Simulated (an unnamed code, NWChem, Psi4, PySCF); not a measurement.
# Timings for C3H6O3: PBE, CCSD(T) and more

C3H6O3 (SMILES C1OCOCO1) has 12 atoms, and is taken here as neutral and with spin multiplicity 1. A run at the CCSD(T)/def2-SVP level (114 basis functions) took 45 s in the unnamed code, on 1 thread of an Intel Xeon 6975P-C (Granite Rapids).

Neighbour distances: C–O 1.40 to 1.41 Å, C–H 1.09 to 1.10 Å. Single points, run with the unnamed code. Settings: def2-SVP (114 functions).

| Method | Energy (hartree) | Correlation energy (hartree) | HOMO–LUMO gap (eV) | Wall time | Hardware | Notes |
| --- | --- | --- | --- | --- | --- | --- |
| PBE | −342.91392 | – | 6.93 | 6.0 s | 1 thread, Intel Xeon 6975P-C (Granite Rapids) |  |
| revPBE | −343.19352 | – | 6.99 | 6.0 s | 1 thread, Intel Xeon 6975P-C (Granite Rapids) |  |
| r²SCAN | −343.11861 | – | 7.99 | 9.3 s | 1 thread, Intel Xeon 6975P-C (Granite Rapids) |  |
| HF | −341.38781 | – | 16.66 | 3.9 s | 1 thread, Intel Xeon 6975P-C (Granite Rapids) |  |
| B3LYP | −343.30164 | – | 8.88 | 7.5 s | 1 thread, Intel Xeon 6975P-C (Granite Rapids) |  |
| PBE0 | −342.93025 | – | 9.51 | 7.2 s | 1 thread, Intel Xeon 6975P-C (Granite Rapids) |  |
| ωB97M-V | −343.18013 | – | 13.60 | 43 s | 1 thread, Intel Xeon 6975P-C (Granite Rapids) |  |
| B2PLYP | −342.97128 | – | – | 11 s | 1 thread, Intel Xeon 6975P-C (Granite Rapids) | 6 frozen orbitals |
| MP2 | −342.33514 | −0.94733 | – | 4.5 s | 1 thread, Intel Xeon 6975P-C (Granite Rapids) | 6 frozen orbitals |
| RPA@PBE | −342.80670 | −1.47576 | – | 6.0 s | 1 thread, Arm Neoverse V2 | 6 frozen orbitals |
| CCSD(T) | −342.40819 | −1.02038 | – | 45 s | 1 thread, Intel Xeon 6975P-C (Granite Rapids) | 6 frozen orbitals |

At the same numerical settings on the same kind of machine, r²SCAN took about 1.5 times as long as PBE, ωB97M-V about 7.1 times and MP2 about 0.75 times. A ratio under one can come from fewer iterations or a quieter host. No ratio to PBE is drawn for B2PLYP, RPA@PBE or CCSD(T), since the runs differ in hardware or settings. MP2 gives 93 % of the correlation energy of CCSD(T).

The geometry is the same as above. Single points, computed with Psi4 1.11. Settings: def2-SVP (114 functions).

| Method | Energy (hartree) | Correlation energy (hartree) | HOMO–LUMO gap (eV) | Dipole (D) | Hardware | Notes |
| --- | --- | --- | --- | --- | --- | --- |
| PBE | −342.91392 | – | 6.93 | 0.72 | 1 thread, Intel Xeon Platinum 8375C (Ice Lake) | also forces |
| r²SCAN | −343.11862 | – | 7.98 | 0.76 | 1 thread, Intel Xeon Platinum 8488C (Sapphire Rapids) | also forces |
| HF | −341.38781 | – | 16.66 | 0.90 | 1 thread, Intel Xeon Platinum 8375C (Ice Lake) | also forces |
| B3LYP | −343.30164 | – | 8.88 | 0.76 | 1 thread, AMD EPYC 7R43 (Zen 3) |  |
| DSD-PBEP86 | −342.63169 | – | – | – | 1 thread, Intel Xeon Platinum 8488C (Sapphire Rapids) | 6 frozen orbitals; density fitting for correlation |
| MP2 | −342.33514 | −0.94733 | – | – | 1 thread, Intel Xeon Platinum 8375C (Ice Lake) | 6 frozen orbitals |
| MP3 | −342.36724 | −0.97942 | – | – | 1 thread, Intel Xeon Platinum 8488C (Sapphire Rapids) | 6 frozen orbitals |
| CCSD | −342.38077 | −0.99296 | – | – | 1 thread, Intel Xeon Platinum 8488C (Sapphire Rapids) | 6 frozen orbitals |

No ratio to PBE is drawn for the higher levels, since the runs differ in hardware or settings. MP2 gives 95 % of the correlation energy of CCSD.

The geometry is the same as above. Single points, computed with PySCF 2.14.0. Settings: def2-SVP (114 functions). Each run used 1 thread of an Intel Xeon at 2.7 GHz.

| Method | Energy (hartree) | Correlation energy (hartree) | HOMO–LUMO gap (eV) | Dipole (D) | Notes |
| --- | --- | --- | --- | --- | --- |
| PBE | −342.91392 | – | 6.93 | 0.72 |  |
| r²SCAN | −343.11860 | – | 7.98 | 0.76 |  |
| PBE0 | −342.93025 | – | 9.50 | 0.79 |  |
| B2PLYP | −342.97128 | – | – | – | 6 frozen orbitals |
| CCSD(T) | −342.40819 | −1.02038 | – | – | 6 frozen orbitals |

The geometry is the same as above. Single points, computed with NWChem 7.3.0.

| Method | Basis | Energy (hartree) | Correlation energy (hartree) | HOMO–LUMO gap (eV) | Dipole (D) | Hardware | Notes |
| --- | --- | --- | --- | --- | --- | --- | --- |
| BLYP | 6-311+G** (168 functions) | −343.56779 | – | 5.81 | 0.79 | 1 thread, Intel Xeon 6975P-C (Granite Rapids) | also forces |
| r²SCAN | 6-31G** (114 functions) | −343.37857 | – | 8.28 | 0.75 | 1 thread, Intel Xeon 6975P-C (Granite Rapids) | also forces |
| HF | def2-SVP (114 functions) | −341.38781 | – | 16.66 | 0.90 | 1 thread, Intel Xeon 6975P-C (Granite Rapids) | also forces |
| B3LYP | 6-31G* (102 functions) | −343.55720 | – | 9.59 | 0.76 | 1 thread, Intel Xeon 6975P-C (Granite Rapids) | Cartesian functions; also forces |
| B2PLYP | def2-SVP (114 functions) | −342.97128 | – | – | – | 1 thread, Intel Xeon 6975P-C (Granite Rapids) | 6 frozen orbitals |
| MP2 | jorge-DZP (120 functions) | −342.66513 | −0.94348 | – | – | 1 thread, Intel Xeon Platinum 8375C (Ice Lake) | 6 frozen orbitals |
| CCSD(T) | def2-SVP (114 functions) | −342.40819 | −1.02038 | – | – | 1 thread, Intel Xeon Platinum 8488C (Sapphire Rapids) | 6 frozen orbitals |

No ratio to BLYP/6-311+G** is drawn for the higher levels, since the runs differ in hardware or settings.

The CCSD(T)/def2-SVP (unnamed code) run was launched with `dft run in.yaml --threads 1 --pin off --max-ram 3480MiB --events-out events.jsonl --progress --plain --runs-dir runs`.

Times are wall-clock times, each measured once on a shared host, where other jobs can slow it. The unnamed code was a development build of December 2026, and later builds may differ in speed. Unless noted, its times include a search for a lower state from other starts. Results belong to these settings; their convergence is not shown here.
